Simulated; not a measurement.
# The cost of calculations on C3B

C3B has 4 atoms, and is taken here as neutral and with spin multiplicity 2. A run at the CCSD(T)/def2-TZVPP level (124 basis functions) needed 18 s, on 4 threads of an Arm Neoverse V1, building on an earlier run.

Neighbour distances: C–C 1.37 to 1.47 Å, B–C 1.50 Å. Single points, computed with an electronic-structure code. Settings: unrestricted; no search from other starts; started from an earlier run. Hardware for each run: 4 threads of an Arm Neoverse V1.

| Method | Basis | Energy (hartree) | Correlation energy (hartree) | Dipole (D) | Wall time | Notes |
| --- | --- | --- | --- | --- | --- | --- |
| BLYP-D4 | def2-TZVP (124 functions) | −138.82403 | – | – | 2.1 s |  |
| PBE-D4 | def2-TZVP (124 functions) | −138.66898 | – | 1.46 | 3.4 s | also forces |
| r²SCAN-D4 | def2-TZVP (124 functions) | −138.76532 | – | – | 4.0 s |  |
| PBE0-D4 | def2-TZVP (124 functions) | −138.66874 | – | – | 2.7 s |  |
| B2PLYP | def2-TZVP (124 functions) | −138.72163 | – | – | 1.9 s | 4 frozen orbitals |
| CCSD(T) | def2-TZVPP (124 functions) | −138.52337 | −0.50905 | – | 18 s | 4 frozen orbitals |

No ratio to PBE-D4/def2-TZVP is drawn for the higher levels, since the runs differ in settings. ⟨S²⟩ of the unrestricted determinant reaches 1.36, against 0.75 for a pure spin state. The T1 diagnostic reaches 0.084, so coupled cluster is less dependable here than usual.

The CCSD(T)/def2-TZVPP run was launched with `dft run in.yaml --threads 4 --pin off --events-out ev --progress --plain --max-ram 3916MiB`.

Times are wall-clock times, each measured once on a host shared with other jobs, which makes it rough. The times of the program are those of a development build of December 2026. Results belong to these settings; their convergence is not shown here.
